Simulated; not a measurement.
# CHCl3W at 3 levels of theory: results, times and hardware

CHCl3W has 6 atoms, and is taken here as neutral and with spin multiplicity 3, which need not be its ground state. A run at the PBE0-D4/def2-TZVP level (188 basis functions) needed 22 s, on 4 threads of an Arm Neoverse V2.

Neighbour distances: W–Cl 2.28 Å, W–C 1.75 Å, C–H 1.10 Å. Single points, run with an electronic-structure code. Settings: def2-TZVP (188 functions); unrestricted; no search from other starts; core potential. Hardware for each run: 4 threads of an Arm Neoverse V2.
- PBE-D4 (started from an earlier run): 11 s; energy −1485.94515 hartree
- r²SCAN-D4 (started from an earlier run): 28 s; energy −1486.43491 hartree
- PBE0-D4: 22 s; energy −1485.99409 hartree

No ratio to PBE-D4 is drawn for r²SCAN-D4 or PBE0-D4, because of different settings or a start from an earlier run.

The PBE0-D4 run was launched with `dft run in.yaml --threads 4 --pin off --events-out ev --progress --plain --max-ram 3916MiB`.

Each time is the wall time of a single run on a host shared with other jobs, which makes it rough. The times of the program are those of a development build of December 2026. The results hold for the settings shown, and need not be converged.
